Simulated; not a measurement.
# The cost of calculations on Si23PO48

The system is a supercell of composition Si23PO48. A run at the HSE06 level (72 atoms, 1×1×1 k mesh) took 32 s, on one NVIDIA H100 GPU and 4 threads of an AMD EPYC 7R13 (Zen 3), building on an earlier run.

Cell: 72 atoms, edges of 10.042, 10.042 and 11.019 Å, angles of 90°, 90° and 120°, 13.36 Å³ per atom. Single points with forces, computed with an electronic-structure code. Settings: spin-polarised; total moment held. Each one ran with one NVIDIA H100 GPU and 4 threads of an AMD EPYC 7R13 (Zen 3).

| Method | Basis | k mesh | Gap (eV) | Largest force (eV/Å) | Net moment (μB) | Wall time | Notes |
| --- | --- | --- | --- | --- | --- | --- | --- |
| PBE | PAW (an earlier set), 420 eV | 2×2×2 shifted | none | 0.298 | 1.00 | 16 s | started from an earlier run; also populations, field gradients and analysis of states |
| r²SCAN | PAW (an earlier set), 500 eV | 1×1×1 | 0.07 | 0.410 | 1.00 | 7.2 s |  |
| HSE06 | PAW (an earlier set), 420 eV | 1×1×1 | 0.27 | 0.568 | 1.00 | 32 s | started from an earlier run; also populations, field gradients and analysis of states |

No ratio to PBE is drawn for r²SCAN or HSE06, since the runs differ in settings. At one k point in this cell, the results of HSE06 may be off.

Times are wall-clock times, each measured once on a host shared with other jobs, which makes it rough. Other jobs may have used the GPU too. The times of the program are those of a development build of December 2026. With spin, its times can include a search for a lower state. Gaps lie between the cell's highest filled and lowest empty level on the k mesh. The 1×1×1 mesh is coarse, and a denser one would cost more. Results belong to these settings; their convergence is not shown here.
